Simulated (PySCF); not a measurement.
# C2EuO4: results and run times by method

C2EuO4 has 7 atoms, and is taken here as neutral and with spin multiplicity 1. A run at the M06-L level (115 basis functions) took 10 s in PySCF, on 2 threads of an Arm Neoverse V1, building on an earlier run.

Neighbour distances: Eu–O 2.20 Å, Eu–C 3.09 Å, C–O 1.20 to 1.32 Å, C–C 1.58 Å. Single points with forces, computed with PySCF 2.14.0. Settings: Eu lcecp-0-SVP with ECP53, O def2-SVP, C def2-SVP (115 functions); density fitting; 7 f electrons in the core, outside the multiplicity; started from an earlier run. Each run used 2 threads of an Arm Neoverse V1.
- BLYP: 7.2 s; energy −406.23502 hartree, HOMO–LUMO gap 1.48 eV, dipole 13.12 D
- M06-L: 10 s; energy −406.28006 hartree, HOMO–LUMO gap 2.09 eV, dipole 14.88 D

No ratio is drawn from the two times, because of a start from an earlier run.

The M06-L run was launched with `OMP_NUM_THREADS=2 python run.py`.

Each time is the wall time of a single run on a shared host, where other jobs can slow it. The results hold for the settings shown, and need not be converged.
